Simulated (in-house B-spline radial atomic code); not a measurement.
[The picture that belongs here is missing.]

The plutonium ion Pu¹⁶⁺; electrons: [Xe] 4f13 5d10 8p1 (open shells shared over both j by 2j + 1). Theory: Dirac-Hartree-Fock, average of configuration, Fermi nucleus, basis-set limit (computed with an in-house B-spline radial code).

The plot shows the electron density ρ(r) on a logarithmic scale.

What does the plot show?

The density falls from 5.0×10⁶ electrons/bohr³ at the inner end (r = 0.00021 bohr) to 0.001 at r = 4.22 bohr, a common measure of the size of an atom or ion. The highest occupied orbital, 8p3/2 (⟨r⟩ = 3.14 bohr, −109.6 eV), is also the most diffuse and sets the fall-off far out: over the last part drawn ln ρ falls by 3.0 per bohr, against 2√(−2ε) = 5.7 for the pure exponential. The steps in the slope mark the shells; the radial density has its minima at 0.018, 0.071 and 0.20 bohr.

Run time: the calculation behind this took 1.4 s of wall time on one thread (processor not recorded).
